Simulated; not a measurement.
# Timings for CH3BFNO: ωB97 and RPA@HF

CH3BFNO has 8 atoms, and is taken here as neutral and with spin multiplicity 3, which need not be its ground state. A run at the RPA@HF/def2-SVP level (85 basis functions) took 1.4 s, on 2 threads of an AMD EPYC 9R45 (Zen 5). Every run below took under ten seconds.

Neighbour distances include: B–F 1.31 Å, C–O 1.44 Å, B–O 1.39 Å, C–N 1.45 Å. Single points, run with an electronic-structure code. Settings: unrestricted. Each one ran with 2 threads of an AMD EPYC 9R45 (Zen 5).
- ωB97 (aug-cc-pVDZ, 142 functions): 7.0 s; energy −294.41611 hartree
- RPA@HF (def2-SVP, 85 functions; no frozen orbitals): 1.4 s; energy −293.47975 hartree, correlation energy −0.81282 hartree

No cost ratio is given, since the runs differ in settings.

The RPA@HF/def2-SVP run was launched with `dft run in.yaml --threads 2 --pin off --events-out ev --progress --plain --max-ram 4352MiB`.

Each time is the wall time of a single run on a shared host, where other jobs can slow it. The times of the program are those of a development build of December 2026. Unless noted, its times include a search for a lower state from other starts. Results belong to these settings; their convergence is not shown here.
